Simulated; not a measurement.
# What PBE and CCSD(T) cost for BSiHCl3F

BSiHCl3F (SMILES FB[Si](Cl)(Cl)Cl) has 7 atoms, and is taken here as neutral and with spin multiplicity 3, which need not be its ground state. A run at the CCSD(T)/cc-pVDZ level (105 basis functions) needed 94 s, on 1 thread of an Intel Xeon 6975P-C (Granite Rapids). Every run below took under five minutes.

Neighbour distances: Si–Cl 2.04 Å, B–Si 2.03 Å, B–F 1.31 Å, B–H 1.20 Å. Single points, run with an electronic-structure code. Settings: cc-pVDZ (105 functions); unrestricted. Hardware for each run: 1 thread of an Intel Xeon 6975P-C (Granite Rapids).

| Method | Energy (hartree) | Correlation energy (hartree) | Wall time | Notes |
| --- | --- | --- | --- | --- |
| PBE | −1794.60363 | – | 12 s |  |
| revPBE | −1795.09200 | – | 12 s |  |
| r²SCAN | −1795.28253 | – | 24 s |  |
| HF | −1792.18775 | – | 6.3 s |  |
| B3LYP | −1795.50015 | – | 15 s |  |
| BHLYP | −1795.38787 | – | 16 s |  |
| PBE0 | −1794.74484 | – | 16 s |  |
| MP2 | −1792.93870 | −0.75096 | 6.6 s | 22 frozen orbitals |
| CCSD(T) | −1793.00955 | −0.82180 | 94 s | 22 frozen orbitals |

No ratio to PBE is drawn for the higher levels, because of different settings or searches for a lower state. MP2 gives 91 % of the correlation energy of CCSD(T).

The CCSD(T) run was launched with `dft run in.yaml --threads 1 --pin off --max-ram 2610MiB --events-out events.jsonl --progress --plain --runs-dir runs`.

Times are wall-clock times, each measured once on a shared host, where other jobs can slow it. The times of the program are those of a development build of December 2026. Unless noted, its times include a search for a lower state from other starts. The results hold for the settings shown, and need not be converged.
